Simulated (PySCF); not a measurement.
# How long does B3LYP take for SmNH6O3?

SmNH6O3 has 11 atoms, and is taken here with a charge of −1 and with spin multiplicity 1. A run at the B3LYP level (117 basis functions) took 7.4 s in PySCF, on 2 threads of an Arm Neoverse V2, building on an earlier run.

Neighbour distances: Sm–O 2.31 Å, Sm–N 2.77 Å, O–H 0.96 Å, N–H 1.02 Å. Single points with forces, computed with PySCF 2.14.0. Settings: Sm lcecp-0-SVP with ECP52, O def2-SVP, H def2-SVP, N def2-SVP (117 functions); density fitting; 6 f electrons in the core, outside the multiplicity; started from an earlier run. Each run used 2 threads of an Arm Neoverse V2.

| Method | Energy (hartree) | HOMO–LUMO gap (eV) | Wall time |
| --- | --- | --- | --- |
| BP86 | −312.87904 | 2.60 | 8.4 s |
| B3LYP | −312.83501 | 4.02 | 7.4 s |

No ratio is drawn from the two times, because of a start from an earlier run. The highest filled level lies above zero in at least one run, where the extra charge is then held only by the finite basis.

The B3LYP run was launched with `OMP_NUM_THREADS=2 python run.py`.

Times are wall-clock times, each measured once on a host shared with other jobs, which makes it rough. Results belong to these settings; their convergence is not shown here.
